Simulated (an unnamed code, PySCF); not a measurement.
# C4H12N2Si at 7 levels of theory: results, times and hardware

C4H12N2Si (SMILES N[SiH2]NC1CCC1) has 19 atoms, and is taken here as neutral and with spin multiplicity 1. A run at the CCSD(T)/def2-SVP level (162 basis functions) finished in 59 s in the unnamed code, on 4 threads of an Arm Neoverse V1.

Neighbour distances include: Si–N 1.72 to 1.73 Å, C–N 1.43 Å, C–C 1.54 to 1.55 Å, Si–H 1.46 to 1.47 Å. NMR calculations, run with PySCF 2.14.0 (with in-house routines). Settings: density fitting.

| Method | Basis | Mean C shielding (ppm) | Mean H shielding (ppm) | HOMO–LUMO gap (eV) | Hardware | Notes |
| --- | --- | --- | --- | --- | --- | --- |
| HCTH407 | 6-31++G** (202 functions) | 158.5 | 29.52 | 4.40 | 1 thread, Arm Neoverse V1 |  |
| B3LYP | pcSseg-1 (186 functions) | 146.6 | 29.71 | 7.07 | 1 thread, AMD EPYC 9R45 (Zen 5) | also field gradients |
| CAM-B3LYP | pcSseg-1 (186 functions) | 151.2 | 29.69 | 9.88 | 1 thread, AMD EPYC 9R45 (Zen 5) |  |
| PBE0 | pcSseg-1 (186 functions) | 153.1 | 29.58 | 7.58 | 1 thread, Arm Neoverse V1 | also field gradients and fields on a grid |

No ratio to HCTH407/6-31++G** is drawn for B3LYP/pcSseg-1, CAM-B3LYP/pcSseg-1 or PBE0/pcSseg-1, since the runs differ in hardware or settings.

Another geometry was used too. Neighbour distances include: Si–N 1.73 Å, C–N 1.44 Å, C–C 1.55 to 1.56 Å, Si–H 1.50 Å. Single points, run with the unnamed code. Each run used 4 threads of an Arm Neoverse V1.

| Method | Basis | Energy (hartree) | Correlation energy (hartree) | Wall time | Notes |
| --- | --- | --- | --- | --- | --- |
| MP2 | def2-TZVPP (396 functions) | −557.66563 | −1.23325 | 14 s | 11 frozen orbitals |
| CCSD(T) | def2-SVP (162 functions) | −557.13534 | −1.11140 | 59 s | 11 frozen orbitals |

No cost ratio is given, since the runs differ in settings.

Neighbour distances include: Si–N 1.72 to 1.73 Å, C–N 1.43 Å, C–C 1.54 to 1.55 Å, Si–H 1.46 to 1.47 Å. Single point, computed with the unnamed code. Settings: def2-SVP (162 functions); no search from other starts. r²SCAN-D4 took 2.9 s on 4 threads of an Arm Neoverse V1. Result: energy −558.18288 hartree.

The CCSD(T)/def2-SVP run was launched with `dft run input.yaml --threads 4 --pin off --max-ram 7830MiB --events-out events.jsonl --progress --plain --runs-dir runs`.

Times are wall-clock times, each measured once on a shared host, where other jobs can slow it. The times of the unnamed code are those of a development build of December 2026. Unless noted, its times include a search for a lower state from other starts. Results belong to these settings; their convergence is not shown here.
